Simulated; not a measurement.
# What PBE and CCSD(T) cost for C4H12SZn

C4H12SZn has 18 atoms, and is taken here as neutral and with spin multiplicity 1. A run at the CCSD(T)/def2-TZVPP level took 20 s, on one NVIDIA H100 GPU and 2 threads of an AMD EPYC 7R13 (Zen 3).

Neighbour distances: Zn–C 1.97 Å, C–C 1.53 Å, S–H 1.35 Å, C–H 1.10 to 1.11 Å. No bond of normal length joins C4H10Zn and H2S, which come within 2.29 Å. Single points, computed with an electronic-structure code. Settings: def2-TZVPP.

| Method | Energy (hartree) | Dipole (D) | Wall time | Hardware | Notes |
| --- | --- | --- | --- | --- | --- |
| PBE-D4 | −2336.62962 | 1.51 | 2.6 s | 8 threads, Intel Xeon Platinum 8488C (Sapphire Rapids) | also forces |
| r²SCAN-D4 | −2337.14877 | 1.55 | 4.0 s | 8 threads, Intel Xeon Platinum 8488C (Sapphire Rapids) | also forces |
| B3LYP-D4 | −2337.39501 | 1.48 | 5.9 s | 8 threads, Intel Xeon Platinum 8488C (Sapphire Rapids) | also forces |
| PBE0-D4 | −2336.71018 | 1.52 | 5.8 s | 8 threads, Intel Xeon Platinum 8488C (Sapphire Rapids) | also forces |
| ωB97M-V | −2337.06113 | 1.49 | 10 s | 8 threads, Intel Xeon Platinum 8488C (Sapphire Rapids) | also forces |
| B2PLYP | −2336.81969 | – | 3.2 s | 1 × NVIDIA H100 + 2 threads, AMD EPYC 7R13 (Zen 3) |  |
| MP2 | −2335.59246 | – | 2.2 s | 1 × NVIDIA H100 + 2 threads, AMD EPYC 7R13 (Zen 3) |  |
| CCSD(T) | −2335.63708 | – | 20 s | 1 × NVIDIA H100 + 2 threads, AMD EPYC 7R13 (Zen 3) |  |

With matching settings and hardware, r²SCAN-D4 took about 1.5 times as long as PBE-D4, and ωB97M-V about 4.0 times. No ratio to PBE-D4 is drawn for B2PLYP, MP2 or CCSD(T), since the runs differ in hardware and settings.

The ωB97M-V run was launched with `dft run input.yaml --threads 8 --pin off --max-ram 18432MiB --backend cpu --events-out ev --progress --plain --runs-dir out`.

Times are wall-clock times, each measured once on a host shared with other jobs, which makes it rough. Other jobs may have used the GPU too. The program was a development build of December 2026, and later builds may differ in speed. Unless noted, its times include a search for a lower state from other starts. The results hold for the settings shown, and need not be converged.
